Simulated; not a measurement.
# CH3BF3Ge: results and run times by method

CH3BF3Ge (SMILES [F][GeH+][CH2]B(F)F) has 9 atoms, and is taken here with a charge of +1 and with spin multiplicity 1. A run at the CCSD(T)/def2-SVP level (117 basis functions) took 4.2 s, on 8 threads of an Intel Xeon Platinum 8488C (Sapphire Rapids). Every run below took under ten seconds.

Neighbour distances include: Ge–F 1.70 Å, Ge–C 1.92 Å, B–F 1.28 to 1.39 Å, B–C 1.57 Å. Single points, computed with an electronic-structure code. Hardware for each run: 8 threads of an Intel Xeon Platinum 8488C (Sapphire Rapids).
- PBE0 (def2-SVPD, 171 functions; also forces): 1.5 s; energy −2439.99572 hartree, HOMO–LUMO gap 7.94 eV
- MP2 (def2-TZVPP, 245 functions; 14 frozen orbitals): 1.7 s; energy −2439.25861 hartree, correlation energy −1.23453 hartree
- CCSD(T) (def2-SVP, 117 functions; 14 frozen orbitals): 4.2 s; energy −2438.32848 hartree, correlation energy −1.02403 hartree

No ratio to PBE0/def2-SVPD is drawn for MP2/def2-TZVPP or CCSD(T)/def2-SVP, since the runs differ in settings.

Another geometry was used too. Neighbour distances include: Ge–F 1.71 Å, Ge–C 2.02 Å, B–F 1.28 to 1.33 Å, B–C 1.60 Å. Single point, run with an electronic-structure code. Settings: def2-SVP (117 functions); no search from other starts. r²SCAN-D4 took 0.70 s on 4 threads of an Intel Xeon 6975P-C (Granite Rapids). Result: energy −2440.42380 hartree, HOMO–LUMO gap 5.20 eV.

The CCSD(T)/def2-SVP run was launched with `dft run input.yaml --threads 8 --pin off --max-ram 13920MiB --events-out events.jsonl --progress --plain --runs-dir runs`.

Times are wall-clock times, each measured once on a shared host, where other jobs can slow it. The times of the program are those of a development build of December 2026. Unless noted, its times include a search for a lower state from other starts. Results belong to these settings; their convergence is not shown here.
